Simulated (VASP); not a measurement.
How long does r²SCAN take for TiCu?

The system is a crystal of composition TiCu. A run at the r²SCAN level (2 atoms, 7×7×7 k mesh) needed 44 s in VASP, with 1 MPI rank on an AMD EPYC 9R14 (Zen 4). Every run below took under five minutes.

Cell: 2 atoms, space group Pm-3m, edges of 3.077 Å, angles of 90°, 14.57 Å³ per atom. Single points, computed with VASP 6.6.1.

Method  Basis                    k mesh    Gap (eV)  Pressure (GPa)  Net moment (μB)  Wall time  Hardware                                                 Notes
PBE     PAW (Cu, Ti_sv), 600 eV  6×6×6     none      1.1             0.64             32 s       1 MPI rank, Intel Xeon Platinum 8488C (Sapphire Rapids)  spin-polarised; also populations
PBEsol  PAW (Cu, Ti_sv), 600 eV  12×12×12  none      −4.4            0.68             2.1 min    1 MPI rank, Intel Xeon Platinum 8375C (Ice Lake)         spin-polarised; also populations and fields on a grid
r²SCAN  PAW (Cu, Ti_sv), 660 eV  7×7×7     none      −2.2            –                44 s       1 MPI rank, AMD EPYC 9R14 (Zen 4)                        no spin polarisation

No ratio to PBE is drawn for r²SCAN, since the runs differ in hardware and settings. The time of r²SCAN includes a first step with PBE, which took 8.9 s.

Each step of the r²SCAN run was launched with:
    mpirun -np 1 vasp_std > vasp.out

Each time is the wall time of a single run on a host shared with other jobs, which makes it rough. Results belong to these settings; their convergence is not shown here.
